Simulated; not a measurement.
# What PBE and PBE0 cost for C4H6N2O2Si

C4H6N2O2Si has 15 atoms, and is taken here with a charge of −1 and with spin multiplicity 2. A run at the PBE0-D4/def2-SVP level (160 basis functions) needed 9.6 s, on 4 threads of an Intel Xeon at 2.7 GHz. Every run below took under ten seconds.

Neighbour distances include: Si–N 1.74 Å, Si–C 1.87 Å, C–O 1.18 Å, C–N 1.21 Å. Single points, run with an electronic-structure code. Settings: def2-SVP (160 functions); unrestricted; no search from other starts. Each run used 4 threads of an Intel Xeon at 2.7 GHz.

| Method | Energy (hartree) | Wall time | Notes |
| --- | --- | --- | --- |
| PBE-D4 | −704.53589 | 4.9 s | started from an earlier run |
| revPBE-D4 | −705.01261 | 4.1 s | started from an earlier run |
| PBE0-D4 | −704.55683 | 9.6 s |  |

No ratio to PBE-D4 is drawn for PBE0-D4, since the runs differ in settings. The highest filled level lies above zero in at least one run, where the extra charge is then held only by the finite basis.

The PBE0-D4 run was launched with `dft run in.yaml --threads 4 --pin off --events-out ev --progress --plain --max-ram 4787MiB`.

Times are wall-clock times, each measured once on a host shared with other jobs, which makes it rough. The program was a development build of December 2026, and later builds may differ in speed. The results hold for the settings shown, and need not be converged.
